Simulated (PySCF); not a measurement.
# What CAM-B3LYP and B3LYP cost for C6H8O2S

C6H8O2S (SMILES CS(=O)Cc1ccco1) has 17 atoms, and is taken here as neutral and with spin multiplicity 1. An NMR calculation at the B3LYP/pcSseg-1 level (200 basis functions) needed 22 s in PySCF, on 1 thread of an Intel Xeon 6975P-C (Granite Rapids). Every run below took under a minute.

Neighbour distances include: S–O 1.46 Å, C–S 1.85 to 1.89 Å, C–O 1.34 to 1.35 Å, C–C 1.36 to 1.47 Å. NMR calculations, computed with PySCF 2.14.0 (with in-house routines). Settings: density fitting. Each one ran with 1 thread of an Intel Xeon 6975P-C (Granite Rapids).

| Method | Basis | Mean C shielding (ppm) | Mean H shielding (ppm) | HOMO–LUMO gap (eV) | Wall time |
| --- | --- | --- | --- | --- | --- |
| B3LYP | pcSseg-1 (200 functions) | 72.8 | 27.47 | 5.53 | 22 s |
| CAM-B3LYP | 6-31G (101 functions) | 97.5 | 28.86 | 8.20 | 13 s |

No ratio is drawn from the two times, since the runs differ in settings.

Each time is the wall time of a single run on a shared host, where other jobs can slow it. Results belong to these settings; their convergence is not shown here.
